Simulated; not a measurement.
# How long does PBE0 take for C20H4ClCrF8N4?

C20H4ClCrF8N4 has 38 atoms, and is taken here with a charge of +1 and with spin multiplicity 5, which need not be its ground state. A run at the PBE0-D4/def2-SVP level (517 basis functions) needed 12 s, on one NVIDIA H100 GPU and 2 threads of an AMD EPYC 7R13 (Zen 3). Every run below took under a minute.

Neighbour distances include: Cr–Cl 2.19 Å, Cr–N 2.04 Å, C–F 1.33 Å, C–N 1.38 Å. Single points, run with an electronic-structure code. Settings: def2-SVP (517 functions); unrestricted; no search from other starts; density fitting. Each run used one NVIDIA H100 GPU and 2 threads of an AMD EPYC 7R13 (Zen 3).
- BLYP-D4 (started from an earlier run): 9.0 s; energy −3285.01838 hartree
- PBE-D4 (started from an earlier run): 8.5 s; energy −3282.99421 hartree
- r²SCAN-D4 (started from an earlier run): 9.0 s; energy −3284.31602 hartree
- PBE0-D4: 12 s; energy −3283.01386 hartree
- ωB97M-V (started from an earlier run): 23 s; energy −3284.59609 hartree

No ratio to PBE-D4 is drawn for r²SCAN-D4, PBE0-D4 or ωB97M-V, because of different settings or a start from an earlier run. ⟨S²⟩ of the unrestricted determinant reaches 6.18, against 6.00 for a pure spin state.

The PBE0-D4 run was launched with `dft run in.yaml --threads 2 --pin off --events-out ev --progress --plain --max-ram 20480MiB --backend cuda --devices 0, --max-vram 18GiB`.

Each time is the wall time of a single run on a host shared with other jobs, which makes it rough. Other jobs may have used the GPU too. The program was a development build of December 2026, and later builds may differ in speed. Results belong to these settings; their convergence is not shown here.
